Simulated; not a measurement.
# What PBE and CCSDT(Q) cost for HfNH2

HfNH2 has 4 atoms, and is taken here with a charge of +1 and with spin multiplicity 3, which need not be its ground state. A run at the CCSDT(Q)/def2-TZVPP level (115 basis functions) finished in 65 s, on one NVIDIA H100 GPU and 2 threads of an AMD EPYC 7R13 (Zen 3).

Neighbour distances: Hf–N 2.33 Å, N–H 1.03 Å. Single points, run with an electronic-structure code. Settings: core potential.

| Method | Basis | Energy (hartree) | Correlation energy (hartree) | Wall time | Hardware | Notes |
| --- | --- | --- | --- | --- | --- | --- |
| PBE | def2-TZVPP (115 functions) | −103.59358 | – | 6.5 s | 1 × NVIDIA H100 + 2 threads, AMD EPYC 7R13 (Zen 3) | unrestricted |
| r²SCAN | def2-TZVPP (115 functions) | −103.63310 | – | 14 s | 1 × NVIDIA H100 + 2 threads, AMD EPYC 7R13 (Zen 3) | unrestricted; also forces |
| HF | def2-TZVPP (115 functions) | −102.82207 | – | 14 s | 1 thread, AMD EPYC 7R13 (Zen 3) | unrestricted |
| B3LYP | def2-TZVPP (115 functions) | −103.65936 | – | 5.5 s | 1 × NVIDIA H100 + 2 threads, AMD EPYC 7R13 (Zen 3) | unrestricted |
| HSE06 | def2-TZVPP (115 functions) | −103.55585 | – | 4.6 s | 1 × NVIDIA H100 + 2 threads, AMD EPYC 7R13 (Zen 3) | unrestricted |
| PBE0 | def2-TZVPP (115 functions) | −103.55958 | – | 6.5 s | 1 × NVIDIA H100 + 2 threads, AMD EPYC 7R13 (Zen 3) | unrestricted; also forces |
| B2PLYP | def2-TZVPP (115 functions) | −103.43055 | – | 5.5 s | 1 × NVIDIA H100 + 2 threads, AMD EPYC 7R13 (Zen 3) | 5 frozen orbitals; unrestricted |
| MP2 | def2-SVP (56 functions) | −102.95461 | −0.21501 | 8.5 s | 1 thread, Arm Neoverse V2 | 5 frozen orbitals; restricted open-shell |
| RPA@PBE | def2-TZVPP (115 functions) | −103.26575 | −0.47814 | 13 s | 1 × NVIDIA H100 + 2 threads, AMD EPYC 7R13 (Zen 3) | 5 frozen orbitals; unrestricted |
| CCSD(T) | def2-TZVPP (115 functions) | −103.10695 | −0.28870 | 31 s | 1 × NVIDIA H100 + 2 threads, AMD EPYC 7R13 (Zen 3) | 5 frozen orbitals; restricted open-shell; also forces |
| CCSDT(Q) | def2-TZVPP (115 functions) | −103.11178 | −0.28971 | 65 s | 1 × NVIDIA H100 + 2 threads, AMD EPYC 7R13 (Zen 3) | 5 frozen orbitals; unrestricted |

No ratio to PBE/def2-TZVPP is drawn for the higher levels, because of different hardware or settings or searches for a lower state.

The CCSDT(Q)/def2-TZVPP run was launched with `dft run in.yaml --threads 2 --pin off --events-out ev --progress --plain --max-ram 24576MiB --backend cuda --devices 0, --max-vram 18GiB`.

Times are wall-clock times, each measured once on a host shared with other jobs, which makes it rough. Other jobs may have used the GPU too. The times of the program are those of a development build of December 2026. Unless noted, its times include a search for a lower state from other starts. Results belong to these settings; their convergence is not shown here.
